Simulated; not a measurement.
What LDA and CCSD(T) cost for C3H8B2S

C3H8B2S (SMILES C=CBB(C)S) has 14 atoms, and is taken here as neutral and with spin multiplicity 1. A run at the CCSD(T)/def2-TZVPP level (309 basis functions) took 3.6 min, on 4 threads of an Intel Xeon 6975P-C (Granite Rapids). Every run below took under five minutes.

Neighbour distances include: B–S 1.80 Å, C–C 1.34 Å, B–C 1.54 to 1.57 Å, B–B 1.67 Å. Single points, computed with an electronic-structure code. Hardware for each run: 4 threads of an Intel Xeon 6975P-C (Granite Rapids).

Method     Basis                        Energy (hartree)  Correlation energy (hartree)  HOMO–LUMO gap (eV)  Dipole (D)  Wall time  Notes
LDA        def2-TZVPP (309 functions)   −564.01232        –                             3.18                –           1.5 s
BLYP-D4    def2-TZVPP (309 functions)   −567.01904        –                             3.47                –           2.5 s
B97M-V     def2-TZVPP (309 functions)   −567.02132        –                             3.96                –           6.0 s
r²SCAN-D4  def2-TZVPP (309 functions)   −566.95451        –                             3.86                1.64        3.6 s      also forces
HSE06-D4   def2-TZVPP (309 functions)   −566.71871        –                             4.82                –           3.0 s
PBE0-D4    def2-TZVPP (309 functions)   −566.73798        –                             5.60                –           2.9 s
ωB97X-V    def2-TZVPP (309 functions)   −566.98400        –                             10.15               –           6.0 s
B2PLYP     def2-TZVPP (309 functions)   −566.79626        –                             –                   –           5.5 s      10 frozen orbitals
MP2        def2-mTZVPP (162 functions)  −565.95613        −0.73760                      –                   –           2.5 s      10 frozen orbitals; also forces
RPA@PBE    def2-TZVPP (309 functions)   −566.67575        −1.50235                      –                   –           6.5 s      10 frozen orbitals
CCSD(T)    def2-TZVPP (309 functions)   −566.21148        −0.97690                      –                   –           3.6 min    10 frozen orbitals

With matching settings and hardware, B2PLYP/def2-TZVPP took about 3.7 times as long as LDA/def2-TZVPP, RPA@PBE/def2-TZVPP about 4.3 times and CCSD(T)/def2-TZVPP about 140 times. No ratio to LDA/def2-TZVPP is drawn for r²SCAN-D4/def2-TZVPP or MP2/def2-mTZVPP, since the runs differ in settings.

The CCSD(T)/def2-TZVPP run was launched with:
    dft run in.yaml --threads 4 --pin off --events-out ev --progress --plain --max-ram 10444MiB

Each time is the wall time of a single run on a shared host, where other jobs can slow it. The program was a development build of December 2026, and later builds may differ in speed. Unless noted, its times include a search for a lower state from other starts. The results hold for the settings shown, and need not be converged.
